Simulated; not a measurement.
How long does r²SCAN take for ZnSe2?

The system is a crystal of composition ZnSe2. A run at the r²SCAN level (6 atoms, 8×8×8 k mesh) needed 66 s, on 1 thread of an Intel Xeon at 2.7 GHz. Every run below took under five minutes.

Cell: 6 atoms, space group Ibam, edges of 6.162 Å, angles of 137.7°, 83.8° and 111.6°, 23.53 Å³ per atom. Single points, run with an electronic-structure code. Settings: an 8×8×8 k mesh; no spin polarisation. Each one ran with 1 thread of an Intel Xeon at 2.7 GHz.

Method  Basis        Gap (eV)  Pressure (GPa)  Largest force (eV/Å)  Wall time  Notes
PBE     PAW, 420 eV  0.86      –               –                     28 s       started from an earlier run; also analysis of states
r²SCAN  PAW, 500 eV  1.13      −1.7            0.282                 66 s       also forces and stress

No ratio is drawn from the two times, since the runs differ in settings.

Starting cell: 6 atoms, space group Ibam, edges of 5.980 Å, angles of 137.4°, 84.7° and 110.9°, 21.71 Å³ per atom. Relaxation of cell and atoms, computed with an electronic-structure code. Settings: plane waves to 500 eV with PAW; a 6×6×6 k mesh; no spin polarisation. r²SCAN+rVV10 took 2.3 min on 2 threads of an Arm Neoverse V2. Result: relaxed volume 22.33 Å³/atom, gap 1.05 eV.

The r²SCAN run was launched with:
    dft run input.yaml --threads 1 --pin off --max-ram 2560MiB --backend cpu --events-out ev --progress --plain --runs-dir out

Times are wall-clock times, each measured once on a shared host, where other jobs can slow it. The program was a development build of December 2026, and later builds may differ in speed. Gaps are read on the k mesh, which can miss the band edges. Results belong to these settings; their convergence is not shown here.
